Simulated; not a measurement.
The cost of calculations on C4H8BN

C4H8BN (SMILES C=C1CBNC1) has 14 atoms, and is taken here as neutral and with spin multiplicity 1. A run at the CCSD(T)/def2-SVP level (124 basis functions) needed 25 s, on 2 threads of an Intel Xeon at 2.7 GHz. Every run below took under a minute.

Neighbour distances include: C–N 1.46 Å, C–C 1.34 to 1.52 Å, B–N 1.40 Å, B–C 1.59 Å. Single points, computed with an electronic-structure code. Each run used 2 threads of an Intel Xeon at 2.7 GHz.

Method   Basis                       Energy (hartree)  Correlation energy (hartree)  Wall time  Notes
MP2      def2-TZVPP (298 functions)  −236.33146        −0.96355                      14 s       6 frozen orbitals
CCSD(T)  def2-SVP (124 functions)    −235.99144        −0.88006                      25 s       6 frozen orbitals

No ratio is drawn from the two times, since the runs differ in settings.

Another geometry was used too. Neighbour distances include: C–N 1.45 Å, C–C 1.32 to 1.51 Å, B–N 1.38 Å, B–C 1.59 Å. Single point, computed with an electronic-structure code. Settings: def2-SVP (124 functions); no search from other starts. r²SCAN-D4 took 3.3 s on 2 threads of an Intel Xeon at 2.7 GHz. Result: energy −236.53740 hartree.

The CCSD(T)/def2-SVP run was launched with:
    dft run input.yaml --threads 2 --pin off --max-ram 4350MiB --events-out events.jsonl --progress --plain --runs-dir runs

Each time is the wall time of a single run on a host shared with other jobs, which makes it rough. The times of the program are those of a development build of December 2026. Unless noted, its times include a search for a lower state from other starts. The results hold for the settings shown, and need not be converged.
